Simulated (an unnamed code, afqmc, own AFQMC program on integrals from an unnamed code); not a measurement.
# BGeH4: results and run times by method

BGeH4 has 6 atoms, and is taken here with a charge of +1 and with spin multiplicity 1. A run at the CCSD(T)/def2-QZVPP level (266 basis functions) took 7.0 s in the unnamed code, on one NVIDIA H100 GPU and 1 thread of an AMD EPYC 7R13 (Zen 3).

Neighbour distances: B–Ge 1.97 Å, Ge–H 1.54 Å, B–H 1.19 Å. Single points, computed with the unnamed code.

| Method | Basis | Energy (hartree) | Correlation energy (hartree) | HOMO–LUMO gap (eV) | Wall time | Hardware | Notes |
| --- | --- | --- | --- | --- | --- | --- | --- |
| BLYP | cc-pVDZ (61 functions) | −2103.87469 | – | – | 0.66 s | 1 thread, AMD EPYC 7R43 (Zen 3) |  |
| PBE | cc-pVDZ (61 functions) | −2103.46818 | – | 2.54 | 0.69 s | 1 thread, AMD EPYC 7R43 (Zen 3) |  |
| r²SCAN | cc-pVDZ (61 functions) | −2103.80384 | – | – | 1.8 s | 1 thread, AMD EPYC 7R43 (Zen 3) | also forces |
| HF | cc-pVDZ (61 functions) | −2102.00951 | – | 11.31 | 0.51 s | 1 thread, AMD EPYC 7R43 (Zen 3) |  |
| B3LYP | cc-pVDZ (61 functions) | −2103.89751 | – | – | 1.1 s | 1 thread, AMD EPYC 7R43 (Zen 3) |  |
| PBE0 | cc-pVDZ (61 functions) | −2103.53935 | – | 4.82 | 1.5 s | 1 thread, AMD EPYC 7R43 (Zen 3) | also forces |
| r²SCAN0 | cc-pVDZ (61 functions) | −2103.78920 | – | – | 2.0 s | 1 thread, AMD EPYC 7R43 (Zen 3) |  |
| B2PLYP | cc-pVDZ (61 functions) | −2103.38844 | – | – | 1.5 s | 1 thread, AMD EPYC 7R43 (Zen 3) | 15 frozen orbitals |
| MP2 | cc-pVDZ (61 functions) | −2102.16002 | −0.15051 | – | 1.1 s | 1 thread, AMD EPYC 7R43 (Zen 3) | 15 frozen orbitals; also forces |
| RPA@PBE | cc-pVDZ (61 functions) | −2102.31108 | −0.32543 | – | 1.4 s | 1 thread, AMD EPYC 7R43 (Zen 3) | 15 frozen orbitals |
| MRCISD+Q(8,8) | cc-pVDZ (61 functions) | −2102.20339 | – | – | 9.0 s | 1 thread, AMD EPYC 7R43 (Zen 3) | frozen core |
| SC-NEVPT2(8,8) | cc-pVDZ (61 functions) | −2102.16039 | – | – | 7.0 s | 1 thread, AMD EPYC 7R43 (Zen 3) | frozen core |
| CCSD(T) | cc-pVDZ (61 functions) | −2102.20266 | −0.19315 | – | 2.2 s | 1 thread, AMD EPYC 7R43 (Zen 3) | 15 frozen orbitals; also forces |
| CCSD(T) | def2-QZVPP (266 functions) | −2102.33278 | −0.23862 | – | 7.0 s | 1 × NVIDIA H100 + 1 thread, AMD EPYC 7R13 (Zen 3) | 15 frozen orbitals |
| BCCD(T) | cc-pVDZ (61 functions) | −2102.20267 | −0.19316 | – | 4.1 s | 1 thread, AMD EPYC 7R43 (Zen 3) | 15 frozen orbitals |
| CCSDT | cc-pVDZ (61 functions) | −2102.20348 | −0.19397 | – | 37 s | 1 thread, AMD EPYC 7R43 (Zen 3) | 15 frozen orbitals; also forces |
| CCSDT(Q) | cc-pVDZ (61 functions) | −2102.20361 | −0.19409 | – | 11 s | 1 thread, AMD EPYC 7R43 (Zen 3) | 15 frozen orbitals |
| CCSDTQ | 6-31G (44 functions) | −2101.80221 | −0.12121 | – | 10 s | 1 × NVIDIA H100 + 1 thread, AMD EPYC 7R13 (Zen 3) | 15 frozen orbitals |

On like hardware and at like settings, SC-NEVPT2(8,8)/cc-pVDZ took about 6.3 times as long as B3LYP/cc-pVDZ, BCCD(T)/cc-pVDZ about 3.7 times and CCSDT(Q)/cc-pVDZ about 9.9 times. No ratio to B3LYP/cc-pVDZ is drawn for some of the others, since the runs differ in hardware or settings. CCSDT(Q)/cc-pVDZ lies 0.95 millihartree below CCSD(T)/cc-pVDZ.

The geometry is the same as above. Single points, run with afqmc (an in-house AFQMC program). Settings: 6-31G (44 functions); 10 correlated electrons; integrals made beforehand.

| Method | Energy (hartree) | Hardware | Notes |
| --- | --- | --- | --- |
| AFQMC/HF | −2101.80439 | 1 thread, Intel Xeon at 2.5 GHz (Skylake/Cascade Lake) | phaseless, with the HF trial state; statistical error 1.02 millihartree |
| AFQMC/HF | −2101.80350 | 1 × NVIDIA H100 + 2 threads, AMD EPYC 7R13 (Zen 3) | phaseless, with the HF trial state; statistical error 0.68 millihartree |

The CCSD(T)/def2-QZVPP run was launched with `dft run in.yaml --threads 1 --pin off --events-out ev --progress --plain --max-ram 24576MiB --backend cuda --devices 0, --max-vram 18GiB`.

Each time is the wall time of a single run on a host shared with other jobs, which makes it rough. Other jobs may have used the GPU too. The times of the unnamed code are those of a development build of December 2026. Unless noted, its times include a search for a lower state from other starts. The results hold for the settings shown, and need not be converged.
